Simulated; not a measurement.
# C2H5FOSi: results and run times by method

C2H5FOSi (SMILES F[SiH2]C1CO1) has 10 atoms, and is taken here as neutral and with spin multiplicity 1. A run at the CCSD(T)/def2-TZVPP level (236 basis functions) needed 3.0 min, on 4 threads of an Arm Neoverse N1. Every run below took under five minutes.

Neighbour distances include: Si–F 1.60 Å, Si–C 1.86 Å, C–O 1.41 to 1.44 Å, C–C 1.47 Å. Single points, computed with an electronic-structure code. Each run used 4 threads of an Arm Neoverse N1.

| Method | Basis | Energy (hartree) | Correlation energy (hartree) | HOMO–LUMO gap (eV) | Dipole (D) | Wall time | Notes |
| --- | --- | --- | --- | --- | --- | --- | --- |
| PBE-D4 | def2-TZVPP (236 functions) | −543.48480 | – | 5.47 | 1.09 | 3.4 s | also forces |
| r²SCAN-D4 | def2-TZVPP (236 functions) | −543.75876 | – | 6.20 | 1.12 | 7.0 s | also forces |
| B3LYP-D4 | def2-TZVPP (236 functions) | −543.94384 | – | 7.52 | 1.10 | 6.0 s | also forces |
| PBE0-D4 | def2-TZVPP (236 functions) | −543.52076 | – | 8.03 | – | 3.7 s |  |
| ωB97X-V | def2-TZVPP (236 functions) | −543.78388 | – | 12.56 | – | 11 s |  |
| B2PLYP | def2-TZVPP (236 functions) | −543.61602 | – | – | – | 7.0 s | 9 frozen orbitals |
| MP2 | def2-QZVPP (448 functions) | −543.04305 | −1.00968 | – | – | 28 s | 9 frozen orbitals |
| CCSD(T) | def2-TZVPP (236 functions) | −543.01352 | −1.00136 | – | – | 3.0 min | 9 frozen orbitals |

On like hardware and at like settings, r²SCAN-D4/def2-TZVPP took about 2.1 times as long as PBE-D4/def2-TZVPP, and B3LYP-D4/def2-TZVPP about 1.8 times. No ratio to PBE-D4/def2-TZVPP is drawn for the other higher levels, since the runs differ in settings.

The CCSD(T)/def2-TZVPP run was launched with `dft run in.yaml --threads 4 --pin off --events-out ev --progress --plain --max-ram 10444MiB`.

Times are wall-clock times, each measured once on a shared host, where other jobs can slow it. The program was a development build of December 2026, and later builds may differ in speed. Unless noted, its times include a search for a lower state from other starts. Results belong to these settings; their convergence is not shown here.
